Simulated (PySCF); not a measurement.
# C3H5FSi: results and run times by method

C3H5FSi (SMILES FC1=C[SiH2]C1) has 10 atoms, and is taken here as neutral and with spin multiplicity 1. An NMR calculation at the PBE0/pcSseg-1 level (117 basis functions) finished in 8.2 s in PySCF, on 1 thread of an Arm Neoverse V1. Every run below took under a minute.

Neighbour distances include: Si–C 1.89 to 1.93 Å, C–F 1.34 Å, C–C 1.33 to 1.49 Å, Si–H 1.46 Å. NMR calculation with field gradients, computed with PySCF 2.14.0 (with in-house routines). Settings: pcSseg-1 (117 functions); density fitting. PBE0 took 8.2 s on 1 thread of an Arm Neoverse V1. Result: mean C shielding 85.8 ppm, mean H shielding 28.12 ppm, HOMO–LUMO gap 7.77 eV.

The geometry is the same as above. Single point, run with PySCF 2.14.0 (with in-house routines). Settings: def2-TZVP (191 functions); density fitting. TPSS took 21 s on 1 thread of an Arm Neoverse V1. Result: energy −506.77222 hartree, HOMO–LUMO gap 5.76 eV, dipole 1.29 D.

Times are wall-clock times, each measured once on a shared host, where other jobs can slow it. Results belong to these settings; their convergence is not shown here.
